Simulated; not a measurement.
# CH2CaO: results and run times by method

CH2CaO (SMILES [CH]1=[O+][CaH-]1) has 5 atoms, and is taken here as neutral and with spin multiplicity 1. A run at the CCSD(T)/def2-TZVPP level (126 basis functions) needed 13 s, on 2 threads of an Arm Neoverse V1.

Neighbour distances include: Ca–O 2.26 Å, Ca–C 2.37 Å, C–O 1.26 Å, Ca–H 2.05 Å. Single points, run with an electronic-structure code. Hardware for each run: 2 threads of an Arm Neoverse V1.

| Method | Basis | Energy (hartree) | Correlation energy (hartree) | HOMO–LUMO gap (eV) | Dipole (D) | Wall time | Notes |
| --- | --- | --- | --- | --- | --- | --- | --- |
| PBE0 | def2-TZVPD (131 functions) | −791.80963 | – | 4.51 | 1.95 | 2.7 s | also forces |
| CCSD(T) | def2-TZVPP (126 functions) | −791.31146 | −0.65049 | – | – | 13 s | 7 frozen orbitals |

No ratio is drawn from the two times, since the runs differ in settings.

Another geometry was used too. Neighbour distances include: Ca–O 2.03 Å, Ca–C 2.20 Å, C–O 1.26 Å, Ca–H 1.71 Å. Single point, computed with an electronic-structure code. Settings: def2-SVP (62 functions); no search from other starts. r²SCAN-D4 took 1.1 s on 2 threads of an Arm Neoverse V1. Result: energy −791.77043 hartree.

The CCSD(T)/def2-TZVPP run was launched with `dft run input.yaml --threads 2 --pin off --max-ram 4350MiB --events-out events.jsonl --progress --plain --runs-dir runs`.

Each time is the wall time of a single run on a shared host, where other jobs can slow it. The times of the program are those of a development build of December 2026. Unless noted, its times include a search for a lower state from other starts. The results hold for the settings shown, and need not be converged.
